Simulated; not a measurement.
# Timings for In3Sb: PBE, r²SCAN and more

The system is a crystal of composition In3Sb. A run at the r²SCAN level (4 atoms, 10×10×10 k mesh) took 40 s, on 1 thread of an Arm Neoverse V2. Every run below took under five minutes.

Cell: 4 atoms, space group I4/mmm, edges of 5.770 Å, angles of 129.2°, 129.2° and 74.8°, 28.14 Å³ per atom. Single points with forces and stress, computed with an electronic-structure code. Settings: plane waves to 420 eV with PAW; no spin polarisation. Hardware for each run: 1 thread of an Intel Xeon Gold 6455B (Sapphire Rapids).

| Method | k mesh | Gap (eV) | Pressure (GPa) | Wall time | Notes |
| --- | --- | --- | --- | --- | --- |
| PBE | 6×6×6 | none | 0.2 | 3.4 s |  |
| PBEsol | 14×14×14 | none | −2.7 | 90 s | also bands on a path, DOS, Bader charges, populations and fields on a grid |

No cost ratio is given, since the runs differ in settings.

Another cell: 4 atoms, space group I4/mmm, edges of 5.900 Å, angles of 131.5°, 131.5° and 71°, 28.21 Å³ per atom. Single point with forces and stress, computed with an electronic-structure code. Settings: plane waves to 500 eV with PAW; a 10×10×10 k mesh; no spin polarisation. r²SCAN took 40 s on 1 thread of an Arm Neoverse V2. Result: no gap, pressure −1.2 GPa.

The r²SCAN run was launched with `dft run input.yaml --threads 1 --pin off --max-ram 2560MiB --backend cpu --events-out ev --progress --plain --runs-dir out`.

Times are wall-clock times, each measured once on a host shared with other jobs, which makes it rough. The program was a development build of December 2026, and later builds may differ in speed. The results hold for the settings shown, and need not be converged.
